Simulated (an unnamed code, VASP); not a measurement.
# Zr2AgAs3 at 2 levels of theory: results, times and hardware

The system is a crystal of composition Zr2AgAs3. A relaxation of cell and atoms at the r²SCAN+rVV10 level (6 atoms, 6×6×6 k mesh) needed 4.8 min in the unnamed code, on 2 threads of an AMD EPYC 7R13 (Zen 3).

Starting cell: 6 atoms, space group Imm2, edges of 6.932 Å, angles of 142.5°, 65° and 129°, 25.90 Å³ per atom. Relaxation of cell and atoms, computed with the unnamed code. Settings: plane waves to 500 eV with PAW; a 6×6×6 k mesh; no spin polarisation. r²SCAN+rVV10 took 4.8 min on 2 threads of an AMD EPYC 7R13 (Zen 3). Result: relaxed volume 26.96 Å³/atom, gap 0.42 eV.

The cell is the same as at the start above. Single point with forces and stress, run with VASP 6.6.1. Settings: plane waves to 500 eV with PAW (Ag, As, Zr_sv); a 6×6×6 k mesh; no spin polarisation; PBEsol. Result: gap 0.28 eV, pressure 0.2 GPa, largest force 0.019 eV/Å.

The r²SCAN+rVV10 run was launched with `dft run input.yaml --threads 2 --pin off --max-ram 29491MiB --backend cpu --events-out ev --progress --plain --runs-dir out`.

Times are wall-clock times, each measured once on a shared host, where other jobs can slow it. The times of the unnamed code are those of a development build of December 2026. Gaps are read on the k mesh, which can miss the band edges. Results belong to these settings; their convergence is not shown here.
